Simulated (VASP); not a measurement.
# HfBBr4: results and run times by method

The system is a crystal of composition HfBBr4. A run at the r²SCAN level (6 atoms, 8×8×6 k mesh) finished in 30 min in VASP, with 1 MPI rank on an Intel Xeon.

Cell: 6 atoms, space group P4/mmm, edges of 4.702, 4.702 and 6.850 Å, angles of 90°, 25.23 Å³ per atom. Single points with forces and stress, run with VASP 6.6.1. Settings: an 8×8×6 k mesh; no spin polarisation.

| Method | Basis | Gap (eV) | Pressure (GPa) | Largest force (eV/Å) | Wall time | Hardware | Notes |
| --- | --- | --- | --- | --- | --- | --- | --- |
| PBE | PAW (B, Br, Hf_pv), 520 eV | none | −0.2 | 0.030 | 2.4 min | 1 MPI rank, Intel Xeon Platinum 8488C (Sapphire Rapids) |  |
| r²SCAN | PAW (B, Br, Hf_pv), 550 eV | none | −0.8 | 0.120 | 30 min | 1 MPI rank, Intel Xeon | symmetry off; also fields on a grid |

No cost ratio is given, since the runs differ in hardware and settings. The time of r²SCAN includes a first step with PBE, which took 12 min.

Each step of the r²SCAN run was launched with `mpirun -np 1 vasp_std > vasp.out`.

Each time is the wall time of a single run on a shared host, where other jobs can slow it. Results belong to these settings; their convergence is not shown here.
